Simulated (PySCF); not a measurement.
# C2H7FOSi at 5 levels of theory: results, times and hardware

C2H7FOSi (SMILES O[SiH2]CCF) has 12 atoms, and is taken here as neutral and with spin multiplicity 1. An NMR calculation at the B3LYP/pcSseg-2 level (285 basis functions) finished in 30 s in PySCF, on 1 thread of an Arm Neoverse V2. Every run below took under a minute.

Neighbour distances include: Si–O 1.66 Å, Si–C 1.89 Å, C–F 1.39 Å, C–C 1.51 Å. NMR calculations, run with PySCF 2.14.0 (with in-house routines). Settings: pcSseg-2 (285 functions); density fitting. Each run used 1 thread of an Arm Neoverse V2.
- B97-D: 40 s; mean C shielding 122.4 ppm, mean H shielding 27.94 ppm, HOMO–LUMO gap 6.77 eV
- PBE: 41 s; mean C shielding 121.4 ppm, mean H shielding 27.65 ppm, HOMO–LUMO gap 6.55 eV
- B3LYP: 30 s; mean C shielding 122.7 ppm, mean H shielding 27.99 ppm, HOMO–LUMO gap 8.34 eV
- PBE0: 36 s; mean C shielding 129.1 ppm, mean H shielding 27.84 ppm, HOMO–LUMO gap 8.84 eV
- WP04: 36 s; mean C shielding 116.1 ppm, mean H shielding 28.46 ppm, HOMO–LUMO gap 8.53 eV

On like hardware and at like settings, B3LYP took about 0.74 times as long as PBE. A ratio under one can come from fewer iterations or a quieter host. No ratio to PBE is drawn for PBE0 or WP04, because of possibly different loads on the hosts.

Each time is the wall time of a single run on a host shared with other jobs, which makes it rough. Results belong to these settings; their convergence is not shown here.
